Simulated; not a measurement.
# The cost of calculations on Ga5

Ga5 has 5 atoms, and is taken here as neutral and with spin multiplicity 2. A run at the PBE0-D4/def2-TZVPD level (270 basis functions) needed 70 s, on 4 threads of an Arm Neoverse N1. Every run below took under five minutes.

Neighbour distances: Ga–Ga 2.43 to 2.76 Å. Single points, run with an electronic-structure code. Settings: def2-TZVPD (270 functions); unrestricted; no search from other starts. Each run used 4 threads of an Arm Neoverse N1.
- PBE-D4 (started from an earlier run): 25 s; energy −9622.89064 hartree
- r²SCAN-D4 (started from an earlier run): 57 s; energy −9624.26028 hartree
- PBE0-D4: 70 s; energy −9623.05319 hartree

No ratio to PBE-D4 is drawn for r²SCAN-D4 or PBE0-D4, because of different settings or a start from an earlier run.

The PBE0-D4 run was launched with `dft run in.yaml --threads 4 --pin off --events-out ev --progress --plain --max-ram 4787MiB`.

Each time is the wall time of a single run on a shared host, where other jobs can slow it. The program was a development build of December 2026, and later builds may differ in speed. The results hold for the settings shown, and need not be converged.
